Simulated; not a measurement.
# C4H4N2OSe: results and run times by method

C4H4N2OSe (SMILES CC(=O)c1ncn[se]1) has 12 atoms, and is taken here as neutral and with spin multiplicity 1. A run at the CCSD(T)/def2-SVP level (150 basis functions) needed 56 s, on 4 threads of an Arm Neoverse V1.

Neighbour distances include: N–Se 1.80 Å, C–Se 1.86 Å, C–O 1.21 Å, C–N 1.30 to 1.36 Å. Single points, run with an electronic-structure code. Each one ran with 4 threads of an Arm Neoverse V1.

| Method | Basis | Energy (hartree) | Correlation energy (hartree) | Wall time | Notes |
| --- | --- | --- | --- | --- | --- |
| MP2 | def2-TZVPP (321 functions) | −2739.04142 | −1.53470 | 13 s | 16 frozen orbitals |
| CCSD(T) | def2-SVP (150 functions) | −2738.15329 | −1.34035 | 56 s | 16 frozen orbitals |

No cost ratio is given, since the runs differ in settings.

Another geometry was used too. Neighbour distances include: N–Se 1.76 Å, C–Se 1.91 Å, C–O 1.20 Å, C–N 1.29 to 1.33 Å. Single point, computed with an electronic-structure code. Settings: def2-SVP (150 functions); no search from other starts. r²SCAN-D4 took 2.2 s on 4 threads of an Arm Neoverse V1. Result: energy −2740.35482 hartree.

The CCSD(T)/def2-SVP run was launched with `dft run input.yaml --threads 4 --pin off --max-ram 7830MiB --events-out events.jsonl --progress --plain --runs-dir runs`.

Times are wall-clock times, each measured once on a shared host, where other jobs can slow it. The times of the program are those of a development build of December 2026. Unless noted, its times include a search for a lower state from other starts. Results belong to these settings; their convergence is not shown here.
